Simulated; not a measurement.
# The cost of calculations on CH6AlFOSn

CH6AlFOSn has 11 atoms, and is taken here as neutral and with spin multiplicity 1. A run at the CCSD(T)/def2-SVP level (116 basis functions) took 22 s, on 2 threads of an AMD EPYC 7R43 (Zen 3). Every run below took under a minute.

Neighbour distances include: Al–Sn 2.72 Å, Sn–O 2.31 Å, Al–F 1.67 Å, Al–O 1.81 Å. Single points, run with an electronic-structure code. Settings: core potential. Each one ran with 2 threads of an AMD EPYC 7R43 (Zen 3).
- PBE0 (def2-SVPD, 170 functions; also forces): 6.6 s; energy −673.07362 hartree, HOMO–LUMO gap 4.87 eV, dipole 1.47 D
- MP2 (def2-TZVPP, 269 functions; 12 frozen orbitals): 13 s; energy −672.24886 hartree, correlation energy −1.08394 hartree
- CCSD(T) (def2-SVP, 116 functions; 12 frozen orbitals): 22 s; energy −671.56307 hartree, correlation energy −0.76012 hartree

No ratio to PBE0/def2-SVPD is drawn for MP2/def2-TZVPP or CCSD(T)/def2-SVP, since the runs differ in settings.

The CCSD(T)/def2-SVP run was launched with `dft run input.yaml --threads 2 --pin off --max-ram 4350MiB --events-out events.jsonl --progress --plain --runs-dir runs`.

Each time is the wall time of a single run on a host shared with other jobs, which makes it rough. The program was a development build of December 2026, and later builds may differ in speed. Unless noted, its times include a search for a lower state from other starts. The results hold for the settings shown, and need not be converged.
